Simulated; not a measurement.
# Timings for V2SF4: PBE and r²SCAN

The system is a crystal of composition V2SF4. A run at the r²SCAN level (7 atoms, 8×8×6 k mesh) finished in 4.1 min, on 1 thread of an Intel Xeon Platinum 8488C (Sapphire Rapids). Every run below took under ten minutes.

Starting cell: 7 atoms, space group Pmmm, edges of 3.733, 4.323 and 6.532 Å, angles of 90°, 15.06 Å³ per atom. Relaxation of cell and atoms, computed with an electronic-structure code. Further output: populations. Settings: plane waves to 420 eV with PAW; an 8×8×6 k mesh; spin-polarised. PBE took 5.0 min on 1 thread of an Intel Xeon Platinum 8488C (Sapphire Rapids). Result: relaxed volume 15.06 Å³/atom, no gap, net moment 3.98 μB.

Another cell: 7 atoms, space group Pmmm, edges of 3.728, 4.326 and 6.538 Å, angles of 90°, 15.06 Å³ per atom. Single point with forces, stress and populations, run with an electronic-structure code. Settings: plane waves to 500 eV with PAW; an 8×8×6 k mesh; spin-polarised. r²SCAN took 4.1 min on 1 thread of an Intel Xeon Platinum 8488C (Sapphire Rapids). Result: no gap, pressure −1.9 GPa, largest force 0.060 eV/Å, net moment 4.00 μB.

The r²SCAN run was launched with `dft run input.yaml --threads 1 --pin off --max-ram 2560MiB --backend cpu --events-out ev --progress --plain --runs-dir out`.

Each time is the wall time of a single run on a shared host, where other jobs can slow it. The times of the program are those of a development build of December 2026. With spin, its times can include a search for a lower state. Some runs may not have reached the lowest state. The results hold for the settings shown, and need not be converged.
